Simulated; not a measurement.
# AlSn2H7: results and run times by method

AlSn2H7 has 10 atoms, and is taken here as neutral and with spin multiplicity 1. A run at the r²SCAN-D4/def2-SVP level (105 basis functions) took 2.6 s, on 2 threads of an Arm Neoverse V1. Every run below took under ten seconds.

Neighbour distances: Al–Sn 2.71 to 2.93 Å, Sn–H 2.10 Å, Al–H 1.63 to 1.69 Å. No bond of normal length joins AlSn2H4, H, H and H, which come within 2.02 Å. Single points, computed with an electronic-structure code. Each run used 2 threads of an Arm Neoverse V1.
- r²SCAN-D4 (def2-SVP, 105 functions; no search from other starts; core potential): 2.6 s; energy −675.04672 hartree
- HF (STO-3G, 70 functions): 2.0 s; energy −12169.06307 hartree

No cost ratio is given, since the runs differ in settings.

The r²SCAN-D4/def2-SVP run was launched with `dft run input.yaml --threads 2 --pin off --max-ram 4350MiB --events-out events.jsonl --progress --plain --runs-dir runs`.

Each time is the wall time of a single run on a host shared with other jobs, which makes it rough. The program was a development build of December 2026, and later builds may differ in speed. Unless noted, its times include a search for a lower state from other starts. The results hold for the settings shown, and need not be converged.
